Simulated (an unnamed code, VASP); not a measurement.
# Timings for AuCu3: PBE, B3LYP and more

The system is a crystal of composition AuCu3. A run at the B3LYP level (4 atoms, 4×4×4 k mesh) took 18 s in the unnamed code, on 2 threads of an Intel Xeon Platinum 8488C (Sapphire Rapids).

Cell: 4 atoms, space group Pm-3m, edges of 3.740 Å, angles of 90°, 13.08 Å³ per atom. Single points with forces and stress, run with the unnamed code. Settings: no spin polarisation.

| Method | Basis | k mesh | Gap (eV) | Pressure (GPa) | Wall time | Hardware | Notes |
| --- | --- | --- | --- | --- | --- | --- | --- |
| PBE | PAW, 420 eV | 6×6×6 | none | 5.0 | 2.7 s | 1 thread, AMD EPYC 7R43 (Zen 3) |  |
| r²SCAN | PAW, 500 eV | 7×7×7 | none | −0.8 | 8.3 s | 2 threads, Arm Neoverse V2 | also bands on a path |
| HF | PAW, 420 eV | 4×4×4 | none | 23.1 | 14 s | 2 threads, AMD EPYC 9R05 (Zen 5) |  |
| B3LYP | PAW, 420 eV | 4×4×4 | none | 10.6 | 18 s | 2 threads, Intel Xeon Platinum 8488C (Sapphire Rapids) | also fields on a grid |
| PBE0 | PAW, 420 eV | 4×4×4 | none | 2.9 | 23 s | 2 threads, Arm Neoverse V1 |  |
| PBEsol0 | PAW, 420 eV | 4×4×4 | none | −3.0 | 23 s | 2 threads, Arm Neoverse V1 |  |

No ratio to PBE is drawn for the higher levels, since the runs differ in hardware and settings.

The starting cell is the same as above. Relaxations of cell and atoms, run with VASP 6.6.1. Settings: plane waves to 600 eV with PAW (Au, Cu); no spin polarisation.

| Method | k mesh | Relaxed volume (Å³/atom) | Gap (eV) | Hardware |
| --- | --- | --- | --- | --- |
| PBE | 7×7×7 | 13.53 | none | 1 MPI rank, Intel Xeon Platinum 8375C (Ice Lake) |
| r²SCAN | 10×10×10 | 13.06 | none | 1 MPI rank, AMD EPYC 9R45 (Zen 5) |

The B3LYP run was launched with `dft run input.yaml --threads 2 --pin off --max-ram 5632MiB --backend cpu --events-out ev --progress --plain --runs-dir out`.

Each time is the wall time of a single run on a shared host, where other jobs can slow it. The unnamed code was a development build of December 2026, and later builds may differ in speed. The results hold for the settings shown, and need not be converged.
